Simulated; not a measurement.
# The cost of calculations on AlSiH2ClF

AlSiH2ClF has 6 atoms, and is taken here with a charge of +1 and with spin multiplicity 1. A run at the r²SCAN-D4/def2-SVP level (78 basis functions) took 3.6 s, on 1 thread of an Arm Neoverse V2. Every run below took under ten seconds.

Neighbour distances include: Si–Cl 2.14 Å, Al–Cl 2.30 Å, Al–Si 2.51 Å, Al–F 1.63 Å. Single points, run with an electronic-structure code. Each one ran with 1 thread of an Arm Neoverse V2.
- r²SCAN-D4 (def2-SVP, 78 functions; no search from other starts): 3.6 s; energy −1092.42177 hartree, HOMO–LUMO gap 2.93 eV
- HF (STO-3G, 34 functions): 0.44 s; energy −1078.28470 hartree

No ratio is drawn from the two times, since the runs differ in settings.

The r²SCAN-D4/def2-SVP run was launched with `dft run input.yaml --threads 1 --pin off --max-ram 2610MiB --events-out events.jsonl --progress --plain --runs-dir runs`.

Times are wall-clock times, each measured once on a host shared with other jobs, which makes it rough. The times of the program are those of a development build of December 2026. Unless noted, its times include a search for a lower state from other starts. The results hold for the settings shown, and need not be converged.
